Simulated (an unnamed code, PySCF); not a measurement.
# The cost of calculations on C5H4N4

C5H4N4 (SMILES C=Cc1n[nH]nc1C#N) has 13 atoms, and is taken here as neutral and with spin multiplicity 1.

Neighbour distances include: N–N 1.31 Å, C–N 1.15 to 1.33 Å, C–C 1.33 to 1.44 Å, N–H 1.01 Å. Single points, run with the unnamed code. Hardware for each run: 4 threads of an Arm Neoverse V2.

| Method | Basis | Energy (hartree) | Wall time | Notes |
| --- | --- | --- | --- | --- |
| r²SCAN-D4 | def2-SVP (146 functions) | −411.34102 | 2.1 s | no search from other starts |
| HF | STO-3G (49 functions) | −404.20709 | 0.18 s |  |

No cost ratio is given, since the runs differ in settings.

Neighbour distances include: N–N 1.31 Å, C–N 1.15 to 1.33 Å, C–C 1.33 to 1.44 Å, N–H 1.01 Å. NMR calculation with field gradients, computed with PySCF 2.14.0 (with in-house routines). Settings: pcSseg-1 (173 functions); density fitting; PBE0. Result: mean C shielding 54.5 ppm, mean H shielding 23.77 ppm, HOMO–LUMO gap 5.97 eV.

The r²SCAN-D4/def2-SVP run was launched with `dft run input.yaml --threads 4 --pin off --max-ram 7830MiB --events-out events.jsonl --progress --plain --runs-dir runs`.

Each time is the wall time of a single run on a host shared with other jobs, which makes it rough. The times of the unnamed code are those of a development build of December 2026. Unless noted, its times include a search for a lower state from other starts. The results hold for the settings shown, and need not be converged.
